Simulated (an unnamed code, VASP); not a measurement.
# Sr2PtSb2 at 2 levels of theory: results, times and hardware

The system is a crystal of composition Sr2PtSb2. A relaxation of cell and atoms at the r²SCAN+rVV10 level (10 atoms, 6×6×2 k mesh) finished in 3.3 min in the unnamed code, on 4 threads of an Arm Neoverse V1.

Starting cell: 10 atoms, space group C2/m, edges of 6.408, 6.408 and 10.616 Å, angles of 86.2°, 86.2° and 41.8°, 28.98 Å³ per atom. Relaxation of cell and atoms, run with the unnamed code. Settings: plane waves to 500 eV with PAW; a 6×6×2 k mesh; no spin polarisation. r²SCAN+rVV10 took 3.3 min on 4 threads of an Arm Neoverse V1. Result: relaxed volume 29.67 Å³/atom, no gap.

The cell is the same as at the start above. Single point with forces and stress, computed with VASP 6.6.1. Settings: plane waves to 500 eV with PAW (Pt, Sb, Sr_sv); a 6×6×2 k mesh; no spin polarisation; PBEsol. Result: no gap, pressure 0.1 GPa, largest force 0.022 eV/Å.

The r²SCAN+rVV10 run was launched with `dft run input.yaml --threads 4 --pin off --max-ram 4608MiB --backend cpu --events-out ev --progress --plain --runs-dir out`.

Each time is the wall time of a single run on a host shared with other jobs, which makes it rough. The unnamed code was a development build of December 2026, and later builds may differ in speed. Results belong to these settings; their convergence is not shown here.
